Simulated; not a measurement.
# What PBE and CCSD(T) cost for C2H4BClS

C2H4BClS (SMILES C=CB(S)Cl) has 9 atoms, and is taken here as neutral and with spin multiplicity 1. A run at the CCSD(T)/def2-TZVPP level (233 basis functions) needed 90 s, on 4 threads of an Arm Neoverse V1. Every run below took under five minutes.

Neighbour distances include: B–Cl 1.76 Å, B–S 1.79 Å, C–C 1.33 Å, B–C 1.54 Å. Single points, computed with an electronic-structure code. Hardware for each run: 4 threads of an Arm Neoverse V1.

| Method | Basis | Energy (hartree) | Correlation energy (hartree) | HOMO–LUMO gap (eV) | Dipole (D) | Wall time | Notes |
| --- | --- | --- | --- | --- | --- | --- | --- |
| PBE-D4 | def2-TZVPP (233 functions) | −961.48287 | – | 4.03 | 0.54 | 2.4 s | also forces |
| r²SCAN-D4 | def2-TZVPP (233 functions) | −961.86260 | – | 4.45 | 0.62 | 4.5 s | also forces |
| B3LYP-D4 | def2-TZVPP (233 functions) | −962.03629 | – | 5.61 | 0.63 | 4.3 s | also forces |
| PBE0-D4 | def2-TZVPP (233 functions) | −961.56665 | – | 6.03 | – | 2.8 s |  |
| ωB97X-V | def2-TZVPP (233 functions) | −961.82405 | – | 10.46 | – | 7.0 s |  |
| B2PLYP | def2-TZVPP (233 functions) | −961.62840 | – | – | – | 4.7 s | 13 frozen orbitals |
| MP2 | def2-QZVPP (431 functions) | −960.77636 | −0.84486 | – | – | 22 s | 13 frozen orbitals |
| CCSD(T) | def2-TZVPP (233 functions) | −960.77895 | −0.87537 | – | – | 90 s | 13 frozen orbitals |

With matching settings and hardware, r²SCAN-D4/def2-TZVPP took about 1.9 times as long as PBE-D4/def2-TZVPP, and B3LYP-D4/def2-TZVPP about 1.8 times. No ratio to PBE-D4/def2-TZVPP is drawn for the other higher levels, since the runs differ in settings.

The CCSD(T)/def2-TZVPP run was launched with `dft run in.yaml --threads 4 --pin off --events-out ev --progress --plain --max-ram 10444MiB`.

Times are wall-clock times, each measured once on a shared host, where other jobs can slow it. The times of the program are those of a development build of December 2026. Unless noted, its times include a search for a lower state from other starts. Results belong to these settings; their convergence is not shown here.
